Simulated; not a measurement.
# Be3 at 10 levels of theory: results, times and hardware

Be3 has 3 atoms, and is taken here as neutral and with spin multiplicity 1. A geometry optimisation at the CCSD(T)/aug-cc-pVTZ level (138 basis functions) took 62 s, on 4 threads of an Arm Neoverse N1.

Neighbour distances at the start: Be–Be 2.20 Å. Geometry optimisations, computed with an electronic-structure code. Settings: aug-cc-pVTZ (138 functions).

| Method | Energy (hartree) | Correlation energy (hartree) | Wall time | Hardware | Notes |
| --- | --- | --- | --- | --- | --- |
| PBE | −43.96072 | – | 4.8 s | 2 threads, Arm Neoverse V2 |  |
| r²SCAN | −44.01601 | – | 9.5 s | 2 threads, Arm Neoverse V1 |  |
| HF | −43.71754 | – | 2.9 s | 2 threads, Arm Neoverse V1 |  |
| B3LYP | −44.06817 | – | 7.7 s | 2 threads, Arm Neoverse V1 |  |
| PBE0 | −43.97024 | – | 4.3 s | 2 threads, Arm Neoverse V2 |  |
| ωB97X-V | −44.02506 | – | 18 s | 2 threads, Arm Neoverse V1 |  |
| B2PLYP | −44.00611 | – | 15 s | 2 threads, Arm Neoverse V2 |  |
| MP2 | −43.89059 | −0.17348 | 8.2 s | 2 threads, Arm Neoverse V2 |  |
| CCSD(T) | −43.89037 | −0.17286 | 62 s | 4 threads, Arm Neoverse N1 | 3 frozen orbitals |

No ratio to PBE is drawn for the higher levels, because of different hardware or settings or possibly different numbers of steps.

Neighbour distances: Be–Be 2.20 Å. Single points, run with an electronic-structure code. Settings: def2-TZVP (57 functions); no search from other starts; started from an earlier run. Each run used 4 threads of an Arm Neoverse V2.

| Method | Energy (hartree) | Correlation energy (hartree) | HOMO–LUMO gap (eV) | Wall time | Notes |
| --- | --- | --- | --- | --- | --- |
| PBE | −43.95710 | – | 1.13 | 0.25 s |  |
| RPA@PBE | −44.13719 | −0.43807 | – | 0.35 s | no frozen orbitals |

No ratio is drawn from the two times, because of a start from an earlier run.

The CCSD(T)/aug-cc-pVTZ run was launched with `dft run input.yaml --threads 4 --pin off --max-ram 12288MiB --backend cpu --events-out ev --progress --plain --runs-dir out`.

Each time is the wall time of a single run on a host shared with other jobs, which makes it rough. The times of the program are those of a development build of December 2026. Unless noted, its times include a search for a lower state from other starts. The results hold for the settings shown, and need not be converged.
